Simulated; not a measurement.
# Timings for Mg4O5: PBE, PBE0 and more

Mg4O5 has 9 atoms, and is taken here as neutral and with spin multiplicity 3, which need not be its ground state. A run at the PBE0-D4/def2-TZVP level (283 basis functions) finished in 34 s, on 4 threads of an Arm Neoverse V1.

Neighbour distances: Mg–Mg 3.13 to 3.20 Å, Mg–O 1.82 to 1.95 Å, O–O 1.55 Å. Single points, computed with an electronic-structure code. Settings: def2-TZVP (283 functions); unrestricted; no search from other starts. Hardware for each run: 4 threads of an Arm Neoverse V1.
- PBE-D4 (started from an earlier run): 36 s; energy −1175.87937 hartree
- r²SCAN-D4 (started from an earlier run): 20 s; energy −1176.47016 hartree
- PBE0-D4: 34 s; energy −1175.90622 hartree

No ratio to PBE-D4 is drawn for r²SCAN-D4 or PBE0-D4, because of different settings or a start from an earlier run.

The PBE0-D4 run was launched with `dft run in.yaml --threads 4 --pin off --events-out ev --progress --plain --max-ram 4787MiB`.

Each time is the wall time of a single run on a shared host, where other jobs can slow it. The times of the program are those of a development build of December 2026. Results belong to these settings; their convergence is not shown here.
